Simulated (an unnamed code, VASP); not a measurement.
# How long does HSE06 take for Sr31GeO32?

The system is a supercell of composition Sr31GeO32 with a charge of +2 per cell. A run at the HSE06 level (64 atoms, 1×1×1 shifted k mesh) finished in 15 s in the unnamed code, on one NVIDIA GB200 GPU and 8 threads of an Arm Neoverse V2.

Cell: 64 atoms, edges of 10.245 Å, angles of 90°, 16.80 Å³ per atom. Single point with forces, populations and analysis of states, run with the unnamed code. Settings: plane waves to 420 eV with PAW; a 1×1×1 shifted k mesh; no spin polarisation; symmetry off. HSE06 took 15 s on one NVIDIA GB200 GPU and 8 threads of an Arm Neoverse V2. Result: gap 4.59 eV, largest force 0.236 eV/Å.

The cell is the same as above. Single point with forces, stress and fields on a grid, run with VASP 6.6.1. Settings: plane waves to 520 eV with PAW (Ge_d, O, Sr_sv); a 1×1×1 shifted k mesh; no spin polarisation; symmetry off. PBEsol result: largest force 0.027 eV/Å.

The HSE06 run was launched with `dft run in.yaml --threads 8 --pin off --max-ram 118750MiB --runs-dir r --events-out ev --progress --plain --backend cuda --devices 0, --max-vram 170GiB`.

Each time is the wall time of a single run on a host shared with other jobs, which makes it rough. Other jobs may have used the GPU too. The times of the unnamed code are those of a development build of December 2026. Gaps lie between the cell's highest filled and lowest empty level on the k mesh. The results hold for the settings shown, and need not be converged.
